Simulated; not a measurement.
# How long does CCSD(T) take for C2H5LiS?

C2H5LiS has 9 atoms, and is taken here as neutral and with spin multiplicity 1. A run at the CCSD(T)/def2-TZVPP level (193 basis functions) finished in 64 s, on 2 threads of an Intel Xeon Platinum 8175M (Skylake).

Neighbour distances include: Li–S 2.16 Å, C–C 1.33 Å, Li–C 2.36 to 2.40 Å, S–H 1.34 Å. Single points, run with an electronic-structure code. Settings: def2-TZVPP (193 functions). Each one ran with 2 threads of an Intel Xeon Platinum 8175M (Skylake).

| Method | Energy (hartree) | Correlation energy (hartree) | HOMO–LUMO gap (eV) | Wall time | Notes |
| --- | --- | --- | --- | --- | --- |
| PBE-D4 | −484.68724 | – | – | 3.7 s |  |
| r²SCAN-D4 | −484.90914 | – | – | 6.0 s |  |
| B3LYP-D4 | −485.03712 | – | – | 4.4 s |  |
| PBE0-D4 | −484.73564 | – | 3.84 | 4.7 s |  |
| ωB97M-V | −484.91368 | – | – | 12 s |  |
| CCSD(T) | −484.32676 | −0.63414 | – | 64 s | 7 frozen orbitals |

With matching settings and hardware, r²SCAN-D4 took about 1.6 times as long as PBE-D4, ωB97M-V about 3.3 times and CCSD(T) about 17 times.

The CCSD(T) run was launched with `dft run in.yaml --threads 2 --pin off --events-out ev --progress --plain --max-ram 4352MiB`.

Times are wall-clock times, each measured once on a host shared with other jobs, which makes it rough. The program was a development build of December 2026, and later builds may differ in speed. Unless noted, its times include a search for a lower state from other starts. The results hold for the settings shown, and need not be converged.
